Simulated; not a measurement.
# How long does CCSD(T) take for TcO3Cl?

TcO3Cl has 5 atoms, and is taken here as neutral and with spin multiplicity 1. A run at the CCSD(T)/def2-TZVPP level (191 basis functions) finished in 27 s, on 4 threads of an Intel Xeon 6975P-C (Granite Rapids), building on an earlier run. Every run below took under a minute.

Neighbour distances: Tc–Cl 2.24 Å, Tc–O 1.67 Å. Single points, computed with an electronic-structure code. Settings: no search from other starts; core potential; started from an earlier run. Each run used 4 threads of an Intel Xeon 6975P-C (Granite Rapids).

| Method | Basis | Energy (hartree) | Correlation energy (hartree) | HOMO–LUMO gap (eV) | Dipole (D) | Wall time | Notes |
| --- | --- | --- | --- | --- | --- | --- | --- |
| PBE-D4 | def2-TZVP (170 functions) | −766.58581 | – | 3.76 | 1.13 | 0.90 s | also forces |
| r²SCAN-D4 | def2-TZVP (170 functions) | −766.84793 | – | 4.08 | – | 1.4 s |  |
| HF | def2-TZVP (170 functions) | −764.19329 | – | 12.56 | – | 0.65 s |  |
| B3LYP-D4 | def2-TZVP (170 functions) | −766.95271 | – | 5.51 | – | 1.1 s |  |
| HSE06-D4 | def2-TZVP (170 functions) | −766.48126 | – | 5.20 | – | 1.1 s |  |
| PBE0-D4 | def2-TZVP (170 functions) | −766.49781 | – | 5.98 | – | 0.95 s |  |
| MP2 | def2-TZVP (170 functions) | −765.82066 | −1.62736 | – | – | 1.5 s | 8 frozen orbitals |
| RPA@PBE | def2-TZVP (170 functions) | −766.24666 | −2.14307 | – | – | 1.7 s | 8 frozen orbitals |
| CCSD(T) | def2-TZVPP (191 functions) | −765.87040 | −1.66365 | – | – | 27 s | 8 frozen orbitals |

No ratio to PBE-D4/def2-TZVP is drawn for the higher levels, since the runs differ in settings.

The CCSD(T)/def2-TZVPP run was launched with `dft run in.yaml --threads 4 --pin off --events-out ev --progress --plain --max-ram 3916MiB`.

Each time is the wall time of a single run on a host shared with other jobs, which makes it rough. The program was a development build of December 2026, and later builds may differ in speed. The results hold for the settings shown, and need not be converged.
